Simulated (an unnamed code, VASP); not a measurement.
# Timings for SiO2: PBE, HSE06 and more

The system is a crystal of composition SiO2. A run at the HSE06 level (6 atoms, 6×6×6 k mesh) needed 34 s in the unnamed code, on one NVIDIA H100 GPU and 2 threads of an AMD EPYC 7R13 (Zen 3).

Cell: 6 atoms, space group I4_1/amd, edges of 4.874 Å, angles of 138°, 138° and 60.8°, 8.53 Å³ per atom. Single points with forces and stress, computed with the unnamed code. Settings: no spin polarisation.
- PBE (plane waves to 420 eV with PAW; 10×10×10 mesh; also bands on a path): 3.7 s on 2 threads of an AMD EPYC 7R13 (Zen 3); gap 6.31 eV, pressure 8.8 GPa, largest force 0.114 eV/Å
- r²SCAN (plane waves to 500 eV with PAW; 8×8×8 mesh): 20 s on 2 threads of an AMD EPYC 7571; gap 7.23 eV, pressure 0.0 GPa, largest force 0.000 eV/Å
- HSE06 (plane waves to 420 eV with PAW; 6×6×6 mesh; also bands on a path and fields on a grid): 34 s on one NVIDIA H100 GPU and 2 threads of an AMD EPYC 7R13 (Zen 3); gap 8.41 eV, pressure −1.5 GPa, largest force 0.115 eV/Å
- PBE0 (plane waves to 420 eV with PAW; 6×6×6 mesh; also bands on a path and fields on a grid): 82 s on one NVIDIA H100 GPU and 2 threads of an AMD EPYC 7R13 (Zen 3); gap 9.17 eV, pressure −1.5 GPa, largest force 0.112 eV/Å

No ratio to PBE is drawn for r²SCAN, HSE06 or PBE0, since the runs differ in hardware and settings.

Starting cell: 6 atoms, space group I4_1/amd, edges of 4.936 Å, angles of 138.1°, 138.1° and 60.7°, 8.83 Å³ per atom. Relaxations of cell and atoms, run with VASP 6.6.1. Settings: plane waves to 600 eV with PAW (O, Si); a 10×10×10 k mesh; no spin polarisation.
- PBEsol: relaxed volume 8.64 Å³/atom, gap 6.06 eV
- r²SCAN: relaxed volume 8.53 Å³/atom, gap 7.22 eV

No cost ratio is given, since the runs differ in hardware and settings. The cell relaxes to 8.53 Å³ per atom with r²SCAN, against 8.64 with PBEsol.

Each step of the r²SCAN (VASP) run was launched with `mpirun -np 1 vasp_std > vasp.out`.

Times are wall-clock times, each measured once on a host shared with other jobs, which makes it rough. Other jobs may have used the GPU too. The unnamed code was a development build of December 2026, and later builds may differ in speed. Gaps are read on the k mesh, which can miss the band edges. The results hold for the settings shown, and need not be converged.
